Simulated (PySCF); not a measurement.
# The cost of calculations on C2H8GeNP

C2H8GeNP (SMILES CN=[CH][GeH2][PH2]) has 13 atoms, and is taken here as neutral and with spin multiplicity 1. A TDDFT calculation at the PBE0/def2-SVPD level (186 basis functions) finished in 22 s in PySCF, on 1 thread of an Arm Neoverse V1. Every run below took under a minute.

Neighbour distances include: Ge–P 2.31 Å, Ge–C 2.00 Å, C–N 1.25 to 1.42 Å, Ge–H 1.52 Å. TDDFT calculations with polarisability, computed with PySCF 2.14.0 (with in-house routines). Settings: def2-SVPD (186 functions); density fitting. Hardware for each run: 1 thread of an Arm Neoverse V1.
- revPBE (6 singlets): 27 s; lowest singlet excitation 3.93 eV, HOMO–LUMO gap 3.63 eV
- PBE0 (6 singlets and 2 triplets): 22 s; lowest singlet excitation 4.14 eV, HOMO–LUMO gap 5.87 eV

No ratio is drawn from the two times, since the runs differ in settings.

Times are wall-clock times, each measured once on a host shared with other jobs, which makes it rough. Results belong to these settings; their convergence is not shown here.
